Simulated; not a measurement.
How long does r²SCAN take for Si4H7?

Si4H7 (SMILES [SiH+]=[Si]([SiH3])[SiH3]) has 11 atoms, and is taken here with a charge of +1 and with spin multiplicity 1. A run at the r²SCAN-D4/def2-SVP level (107 basis functions) finished in 1.5 s, on 2 threads of an Intel Xeon Platinum 8375C (Ice Lake).

Neighbour distances: Si–Si 2.30 to 2.39 Å, Si–H 1.46 to 1.50 Å. Single points, computed with an electronic-structure code. Each one ran with 2 threads of an Intel Xeon Platinum 8375C (Ice Lake).

Method     Basis                     Energy (hartree)  HOMO–LUMO gap (eV)  Wall time  Notes
r²SCAN-D4  def2-SVP (107 functions)  −1161.33409       2.09                1.5 s      no search from other starts
HF         STO-3G (43 functions)     −1146.28252       –                   0.20 s

No ratio is drawn from the two times, since the runs differ in settings.

The r²SCAN-D4/def2-SVP run was launched with:
    dft run input.yaml --threads 2 --pin off --max-ram 4350MiB --events-out events.jsonl --progress --plain --runs-dir runs

Times are wall-clock times, each measured once on a host shared with other jobs, which makes it rough. The times of the program are those of a development build of December 2026. Unless noted, its times include a search for a lower state from other starts. The results hold for the settings shown, and need not be converged.
